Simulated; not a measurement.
What PBE and r²SCAN cost for Cd2I4

The system is a sheet of composition Cd2I4. A run at the r²SCAN level (6 atoms, 6×6×1 k mesh) took 8.7 min, on 1 thread of an AMD EPYC (Zen 3). Every run below took under ten minutes.

Cell: 6 atoms, edges of 4.238, 4.238 and 45.993 Å, angles of 90°, 90° and 120°. Single points with forces, stress, bands on a path, DOS, Bader charges and populations, computed with an electronic-structure code. Settings: a 6×6×1 k mesh; no spin polarisation. Each one ran with 1 thread of an AMD EPYC (Zen 3).

Method      Basis        Gap (eV)  Largest force (eV/Å)  Wall time  Notes
PBE-D3(BJ)  PAW, 420 eV  2.37      0.001                 5.3 min
r²SCAN      PAW, 500 eV  2.80      0.076                 8.7 min    also fields on a grid

No ratio is drawn from the two times, since the runs differ in settings.

The r²SCAN run was launched with:
    dft run input.yaml --threads 1 --pin off --max-ram 2560MiB --backend cpu --events-out ev --progress --plain --runs-dir out

Each time is the wall time of a single run on a host shared with other jobs, which makes it rough. The times of the program are those of a development build of December 2026. Gaps are read on the k mesh, which can miss the band edges. Results belong to these settings; their convergence is not shown here.
